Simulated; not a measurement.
What PBE and r²SCAN cost for CoGe2

The system is a crystal of composition CoGe2. A run at the r²SCAN level (3 atoms, 18×18×8 k mesh) needed 2.8 min, on 1 thread of an AMD EPYC 9R45 (Zen 5). Every run below took under five minutes.

Cell: 3 atoms, space group P-3m1, edges of 3.026, 3.026 and 5.609 Å, angles of 90°, 90° and 120°, 14.82 Å³ per atom. Single points with forces, stress, bands on a path, DOS, Bader charges, populations and fields on a grid, computed with an electronic-structure code. Settings: an 18×18×8 k mesh. Each run used 1 thread of an AMD EPYC 9R45 (Zen 5).

Method  Basis        Gap (eV)  Pressure (GPa)  Largest force (eV/Å)  Net moment (μB)  Wall time  Notes
PBE     PAW, 420 eV  none      0.0             0.002                 –                33 s       no spin polarisation; started from an earlier run
r²SCAN  PAW, 500 eV  none      −2.0            0.009                 0.86             2.8 min    spin-polarised

No ratio is drawn from the two times, since the runs differ in settings.

The r²SCAN run was launched with:
    dft run input.yaml --threads 1 --pin off --max-ram 2560MiB --backend cpu --events-out ev --progress --plain --runs-dir out

Times are wall-clock times, each measured once on a shared host, where other jobs can slow it. The program was a development build of December 2026, and later builds may differ in speed. With spin, its times can include a search for a lower state. Some runs may not have reached the lowest state. Results belong to these settings; their convergence is not shown here.
